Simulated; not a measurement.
# What PBE and G₀W₀@PBE cost for SrSiN2

The system is a crystal of composition SrSiN2. A run at the G₀W₀@PBE level (4 atoms, 6×6×6 k mesh) needed 14 min, on 2 threads of an Intel Xeon Platinum 8488C (Sapphire Rapids).

Cell: 4 atoms, space group R-3m, edges of 5.873 Å, angles of 30.1°, 11.27 Å³ per atom. Single points, run with an electronic-structure code. Settings: no spin polarisation.
- PBE (plane waves to 420 eV with PAW; 10×10×10 mesh; also forces, stress and bands on a path): 3.3 s on 2 threads of an Arm Neoverse V1; gap 0.27 eV, pressure 3.7 GPa, largest force 0.095 eV/Å
- r²SCAN (plane waves to 500 eV with PAW; 10×10×10 mesh; also forces, stress and bands on a path): 8.1 s on 2 threads of an Arm Neoverse V1; gap 0.63 eV, pressure 0.0 GPa, largest force 0.000 eV/Å
- HSE06 (plane waves to 420 eV with PAW; 6×6×6 mesh; also forces, stress, bands on a path and fields on a grid): 86 s on 2 threads of an Arm Neoverse V1; gap 1.37 eV, pressure −2.5 GPa, largest force 0.003 eV/Å
- G₀W₀@HSE06 (plane waves to 420 eV with PAW; 6×6×6 mesh; 169 empty bands; screening to 140 eV; contour deformation): 6.5 min on 2 threads of an Intel Xeon Platinum 8488C (Sapphire Rapids); gap 1.47 eV
- G₀W₀@LDA (plane waves to 420 eV with PAW; 6×6×6 mesh; 169 empty bands; screening to 140 eV; contour deformation): 4.4 min on 2 threads of an Intel Xeon Platinum 8488C (Sapphire Rapids); gap 1.06 eV
- G₀W₀@PBE (plane waves to 420 eV with PAW; 6×6×6 mesh; 311 empty bands; screening to 210 eV; contour deformation): 14 min on 2 threads of an Intel Xeon Platinum 8488C (Sapphire Rapids); gap 1.13 eV

No ratio to PBE is drawn for the higher levels, since the runs differ in hardware or settings. The 1.47 eV of G₀W₀@HSE06 is a quasiparticle gap; its starting point has 1.37 eV.

The G₀W₀@PBE run was launched with `dft run input.yaml --threads 2 --pin off --max-ram 3686MiB --backend cpu --events-out ev --progress --plain --runs-dir out`.

Times are wall-clock times, each measured once on a host shared with other jobs, which makes it rough. The times of the program are those of a development build of December 2026. Gaps are read on the k mesh, which can miss the band edges. The results hold for the settings shown, and need not be converged.
